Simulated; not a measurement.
# Timings for SiO2: PBEsol, HSE06 and more

The system is a periodic cell of composition SiO2. A run at the HSE06 level (72 atoms, 1×1×1 shifted k mesh) needed 18 s, on one NVIDIA GB300 GPU and 8 threads of an Arm Neoverse V2. Every run below took under a minute.

Cell: 72 atoms, space group P1, edges of 9.902, 9.902 and 10.886 Å, angles of 90°, 90° and 120°, 12.84 Å³ per atom. Single points with forces, populations and analysis of states, run with an electronic-structure code. Settings: a 1×1×1 shifted k mesh; no spin polarisation; symmetry off. Each one ran with one NVIDIA GB300 GPU and 8 threads of an Arm Neoverse V2.

| Method | Basis | Gap (eV) | Largest force (eV/Å) | Wall time | Notes |
| --- | --- | --- | --- | --- | --- |
| PBEsol | PAW, 420 eV | 5.67 | 8.192 | 3.2 s | also stress |
| r²SCAN | PAW, 500 eV | 6.41 | 8.369 | 5.3 s |  |
| HSE06 | PAW, 420 eV | 7.61 | 8.422 | 18 s |  |

No ratio to PBEsol is drawn for r²SCAN or HSE06, since the runs differ in settings. The gap is 1.94 eV wider with HSE06 than with PBEsol. The forces show that the atoms are well away from equilibrium.

The HSE06 run was launched with `dft run in.yaml --threads 8 --pin off --max-ram 118750MiB --runs-dir r --events-out ev --progress --plain --backend cuda --devices 0,`.

Times are wall-clock times, each measured once on a host shared with other jobs, which makes it rough. Other jobs may have used the GPU too. The program was a development build of December 2026, and later builds may differ in speed. Gaps are read on the k mesh, which can miss the band edges. The 1×1×1 mesh is coarse, and a denser one would cost more. The results hold for the settings shown, and need not be converged.
